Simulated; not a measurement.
# ReO3 at 9 levels of theory: results, times and hardware

ReO3 has 4 atoms, and is taken here as neutral and with spin multiplicity 2. A run at the RPA@PBE/def2-TZVP level (133 basis functions) needed 3.4 s, on 4 threads of an Arm Neoverse V1, building on an earlier run. Every run below took under ten seconds.

Neighbour distances: Re–O 1.69 to 1.91 Å, O–O 1.44 Å. Single points, run with an electronic-structure code. Settings: def2-TZVP (133 functions); unrestricted; no search from other starts; core potential; started from an earlier run. Hardware for each run: 4 threads of an Arm Neoverse V1.

| Method | Energy (hartree) | Correlation energy (hartree) | Dipole (D) | Wall time | Notes |
| --- | --- | --- | --- | --- | --- |
| PBE-D4 | −303.81833 | – | – | 2.0 s |  |
| revPBE-D4 | −304.01372 | – | – | 2.0 s |  |
| r²SCAN-D4 | −303.91693 | – | 2.00 | 5.5 s | also forces |
| HF | −302.06715 | – | – | 2.2 s |  |
| LC-ωPBE | −303.82651 | – | – | 5.5 s |  |
| PBE0-D4 | −303.71444 | – | – | 5.5 s |  |
| PBE-QIDH | −303.52644 | – | – | 4.9 s | 3 frozen orbitals |
| MP2 | −303.19196 | −1.12481 | – | 1.8 s | 3 frozen orbitals |
| RPA@PBE | −303.59852 | −1.63758 | – | 3.4 s | 3 frozen orbitals |

No ratio to PBE-D4 is drawn for the higher levels, because of different settings or a start from an earlier run. ⟨S²⟩ of the unrestricted determinant reaches 1.70, against 0.75 for a pure spin state.

The RPA@PBE run was launched with `dft run in.yaml --threads 4 --pin off --events-out ev --progress --plain --max-ram 3916MiB`.

Each time is the wall time of a single run on a host shared with other jobs, which makes it rough. The program was a development build of December 2026, and later builds may differ in speed. Results belong to these settings; their convergence is not shown here.
